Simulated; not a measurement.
# GeSiHCl: results and run times by method

GeSiHCl has 4 atoms, and is taken here with a charge of +1 and with spin multiplicity 4, which need not be its ground state. A run at the CCSDT(Q)/cc-pVDZ level (68 basis functions) finished in 24 s, on one NVIDIA H100 GPU and 2 threads of an AMD EPYC 7R13 (Zen 3). Every run below took under a minute.

Neighbour distances: Ge–Si 2.37 Å, Si–Cl 2.07 Å, Ge–H 1.59 Å. Single points, run with an electronic-structure code. Settings: cc-pVDZ (68 functions); unrestricted.

| Method | Energy (hartree) | Correlation energy (hartree) | Wall time | Hardware | Notes |
| --- | --- | --- | --- | --- | --- |
| PBE | −2826.24609 | – | 7.0 s | 1 thread, AMD EPYC 7R13 (Zen 3) |  |
| r²SCAN | −2826.82442 | – | 8.0 s | 1 thread, AMD EPYC 7R13 (Zen 3) |  |
| HF | −2824.02308 | – | 4.0 s | 1 thread, AMD EPYC 7R13 (Zen 3) |  |
| B3LYP | −2826.96583 | – | 3.4 s | 1 thread, AMD EPYC 7R13 (Zen 3) |  |
| PBE0 | −2826.35717 | – | 3.7 s | 1 thread, AMD EPYC 7R13 (Zen 3) |  |
| ωB97M-V | −2826.73017 | – | 14 s | 1 thread, AMD EPYC 7R13 (Zen 3) |  |
| B2PLYP | −2826.19961 | – | 7.0 s | 1 thread, AMD EPYC 7R13 (Zen 3) | 24 frozen orbitals |
| RPA@PBE | −2824.45395 | −0.47954 | 8.0 s | 1 thread, AMD EPYC 7R13 (Zen 3) | 24 frozen orbitals |
| CCSD(T) | −2824.32314 | −0.30007 | 12 s | 1 thread, AMD EPYC 7R13 (Zen 3) | 24 frozen orbitals |
| CCSDT(Q) | −2824.32602 | −0.30294 | 24 s | 1 × NVIDIA H100 + 2 threads, AMD EPYC 7R13 (Zen 3) | 24 frozen orbitals |

No ratio to PBE is drawn for the higher levels, because of different hardware or searches for a lower state. CCSDT(Q) lies 2.88 millihartree below CCSD(T).

The CCSDT(Q) run was launched with `dft run in.yaml --threads 2 --pin off --events-out ev --progress --plain --max-ram 24576MiB --backend cuda --devices 0, --max-vram 18GiB`.

Each time is the wall time of a single run on a shared host, where other jobs can slow it. Other jobs may have used the GPU too. The times of the program are those of a development build of December 2026. Unless noted, its times include a search for a lower state from other starts. The results hold for the settings shown, and need not be converged.
